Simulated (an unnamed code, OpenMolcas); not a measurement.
Timings for CH3S2: PBE, CCSD(T) and more

CH3S2 has 6 atoms, and is taken here with a charge of −1 and with spin multiplicity 1.

Neighbour distances: S–S 1.94 Å, C–S 1.80 Å, C–H 1.09 Å. Single points, run with OpenMolcas 26.06. Settings: def2-SVPD (98 functions). Each run used 1 thread of an Intel Xeon 6975P-C (Granite Rapids).

Method   Energy (hartree)  Correlation energy (hartree)  HOMO–LUMO gap (eV)  Wall time  Notes
PBE      −835.66655        –                             2.19                27 s
revPBE   −835.90785        –                             2.14                27 s
TPSS     −836.12097        –                             2.39                35 s
r²SCAN   −835.98524        –                             2.88                34 s
HF       −834.41927        –                             7.44                8.1 s
B3LYP    −836.10034        –                             3.33                25 s
BHLYP    −836.02885        –                             5.01                24 s
PBE0     −835.73835        –                             3.72                27 s
B2PLYP   −835.73858        –                             –                   24 s       11 frozen orbitals
MP2      −834.85878        −0.43951                      –                   8.4 s      11 frozen orbitals
CCSD(T)  −834.91461        −0.49534                      –                   1.8 min    11 frozen orbitals; Cholesky decomposition

On like hardware and at like settings, PBE0 took about as long as PBE, B2PLYP about as long and MP2 about 0.31 times as long. A ratio under one can come from fewer iterations or a quieter host. No ratio to PBE is drawn for CCSD(T), since the runs differ in settings. The highest filled level lies above zero in at least one run, where the extra charge is then held only by the finite basis.

Another geometry was used too. Neighbour distances: S–S 2.05 Å, C–S 1.80 Å, C–H 1.09 to 1.10 Å. Single points, run with the unnamed code. Settings: def2-TZVPPD (190 functions). Each one ran with 2 threads of an Arm Neoverse V2.

Method     Energy (hartree)  Correlation energy (hartree)  Notes
PBE-D4     −835.99591        –
r²SCAN-D4  −836.30588        –
ωB97M-V    −836.31757        –
CCSD(T)    −835.35026        −0.61046                      11 frozen orbitals

The CCSD(T)/def2-TZVPPD run was launched with:
    dft run in.yaml --threads 2 --pin off --events-out ev --progress --plain --max-ram 4352MiB

Times are wall-clock times, each measured once on a host shared with other jobs, which makes it rough. The unnamed code was a development build of December 2026. The results hold for the settings shown, and need not be converged.
